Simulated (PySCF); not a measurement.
The cost of calculations on SnNH3Cl4

SnNH3Cl4 has 9 atoms, and is taken here as neutral and with spin multiplicity 1. A run at the CCSD(T)/def2-SVP level (127 basis functions) needed 3.1 min in PySCF, on 2 threads of an Intel Xeon Platinum 8375C (Ice Lake). Every run below took under five minutes.

Neighbour distances: Sn–Cl 2.33 Å, Sn–N 2.35 Å, N–H 1.01 Å. Single points, computed with PySCF 2.14.0. Settings: density fitting; core potential. Hardware for each run: 2 threads of an Intel Xeon Platinum 8375C (Ice Lake).

Method     Basis                       Energy (hartree)  Correlation energy (hartree)  HOMO–LUMO gap (eV)  Dipole (D)  Wall time  Notes
PBE-D4     def2-TZVPP (291 functions)  −2111.13513       –                             3.84                5.82        35 s
SVWN5      def2-TZVPP (291 functions)  −2105.23849       –                             3.69                5.85        25 s
r²SCAN-D4  def2-TZVPP (291 functions)  −2111.88567       –                             4.36                5.98        56 s
B3LYP-D4   def2-TZVPP (291 functions)  −2112.09478       –                             5.54                5.91        26 s
PBE0-D4    def2-TZVPP (291 functions)  −2111.29599       –                             6.13                5.96        26 s
ωB97M-V    def2-TZVPP (291 functions)  −2111.79082       –                             10.43               5.95        2.5 min
PBE-QIDH   def2-TZVPP (291 functions)  −2110.75394       –                             –                   –           42 s       25 frozen orbitals
MP2        def2-TZVPP (291 functions)  −2109.13449       −1.30245                      –                   –           14 s       25 frozen orbitals
CCSD(T)    def2-SVP (127 functions)    −2108.02173       −0.90103                      –                   –           3.1 min    25 frozen orbitals

On like hardware and at like settings, ωB97M-V/def2-TZVPP took about 4.3 times as long as PBE-D4/def2-TZVPP, PBE-QIDH/def2-TZVPP about 1.2 times and MP2/def2-TZVPP about 0.40 times. A ratio under one can come from fewer iterations or a quieter host. No ratio to PBE-D4/def2-TZVPP is drawn for CCSD(T)/def2-SVP, since the runs differ in settings.

The CCSD(T)/def2-SVP run was launched with:
    python input.py

Times are wall-clock times, each measured once on a shared host, where other jobs can slow it. The results hold for the settings shown, and need not be converged.
